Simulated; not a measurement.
# What r²SCAN and CCSD(T) cost for CH4ClLiSi

CH4ClLiSi has 8 atoms, and is taken here as neutral and with spin multiplicity 1. A run at the CCSD(T)/def2-TZVP level (143 basis functions) needed 12 s, on 1 thread of an Intel Xeon 6975P-C (Granite Rapids). Every run below took under a minute.

Neighbour distances include: Si–Cl 2.27 Å, Si–C 1.78 Å, Li–Cl 2.27 Å, Li–Si 2.67 Å. Single points, computed with an electronic-structure code. Hardware for each run: 1 thread of an Intel Xeon 6975P-C (Granite Rapids).

| Method | Basis | Energy (hartree) | Correlation energy (hartree) | HOMO–LUMO gap (eV) | Dipole (D) | Wall time | Notes |
| --- | --- | --- | --- | --- | --- | --- | --- |
| PBE0 | def2-TZVPD (179 functions) | −797.47923 | – | 5.17 | 3.23 | 5.1 s | also forces |
| CCSD(T) | def2-TZVP (143 functions) | −796.76350 | −0.59280 | – | – | 12 s | 11 frozen orbitals |

No ratio is drawn from the two times, since the runs differ in settings.

Another geometry was used too. Neighbour distances include: Si–Cl 2.15 Å, Si–C 1.84 Å, Li–Cl 2.28 Å, Li–Si 2.78 Å. Single point, computed with an electronic-structure code. Settings: def2-SVP (79 functions); no search from other starts. r²SCAN-D4 took 1.3 s on 1 thread of an Intel Xeon 6975P-C (Granite Rapids). Result: energy −797.42257 hartree.

The CCSD(T)/def2-TZVP run was launched with `dft run input.yaml --threads 1 --pin off --max-ram 2610MiB --events-out events.jsonl --progress --plain --runs-dir runs`.

Each time is the wall time of a single run on a host shared with other jobs, which makes it rough. The program was a development build of December 2026, and later builds may differ in speed. Unless noted, its times include a search for a lower state from other starts. The results hold for the settings shown, and need not be converged.
